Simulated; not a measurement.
# YTi35O71: results and run times by method

The system is a supercell of composition YTi35O71. A run at the r²SCAN level (107 atoms, 1×1×1 k mesh) took 14 s, on one NVIDIA H100 GPU and 4 threads of an AMD EPYC 7R13 (Zen 3). Every run below took under a minute.

Cell: 107 atoms, edges of 11.396, 11.396 and 11.091 Å, angles of 110°, 110° and 90°, 11.78 Å³ per atom. Single points with forces, computed with an electronic-structure code. Settings: a 1×1×1 k mesh; spin-polarised; total moment held. Each run used one NVIDIA H100 GPU and 4 threads of an AMD EPYC 7R13 (Zen 3).

| Method | Basis | Gap (eV) | Largest force (eV/Å) | Net moment (μB) | Wall time | Notes |
| --- | --- | --- | --- | --- | --- | --- |
| PBE | PAW (an earlier set), 420 eV | 0.08 | 0.015 | 1.00 | 8.9 s | started from an earlier run |
| r²SCAN | PAW (an earlier set), 500 eV | 0.13 | 0.190 | 1.00 | 14 s |  |

No ratio is drawn from the two times, since the runs differ in settings.

Times are wall-clock times, each measured once on a shared host, where other jobs can slow it. Other jobs may have used the GPU too. The times of the program are those of a development build of December 2026. With spin, its times can include a search for a lower state. Gaps lie between the cell's highest filled and lowest empty level on the k mesh. Some runs may not have reached the lowest state. Results belong to these settings; their convergence is not shown here.
